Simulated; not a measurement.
How long does CCSD(T) take for C3H8BrGaO?

C3H8BrGaO (SMILES C[O][Ga]([CH3])[CH2]Br) has 14 atoms, and is taken here as neutral and with spin multiplicity 1. A run at the CCSD(T)/def2-SVP level (160 basis functions) took 5.8 min, on 2 threads of an AMD EPYC (Zen 3). Every run below took under ten minutes.

Neighbour distances include: C–Br 1.99 Å, Ga–O 1.80 Å, Ga–C 1.97 to 1.98 Å, C–O 1.40 Å. Single points, computed with an electronic-structure code. Each one ran with 2 threads of an AMD EPYC (Zen 3).

Method   Basis                       Energy (hartree)  Correlation energy (hartree)  Wall time  Notes
MP2      def2-TZVPP (332 functions)  −4690.15910       −1.27083                      72 s       22 frozen orbitals
CCSD(T)  def2-SVP (160 functions)    −4689.23037       −1.13111                      5.8 min    22 frozen orbitals

No ratio is drawn from the two times, since the runs differ in settings.

The CCSD(T)/def2-SVP run was launched with:
    dft run input.yaml --threads 2 --pin off --max-ram 5220MiB --events-out events.jsonl --progress --plain --runs-dir runs

Each time is the wall time of a single run on a host shared with other jobs, which makes it rough. The program was a development build of December 2026, and later builds may differ in speed. Unless noted, its times include a search for a lower state from other starts. Results belong to these settings; their convergence is not shown here.
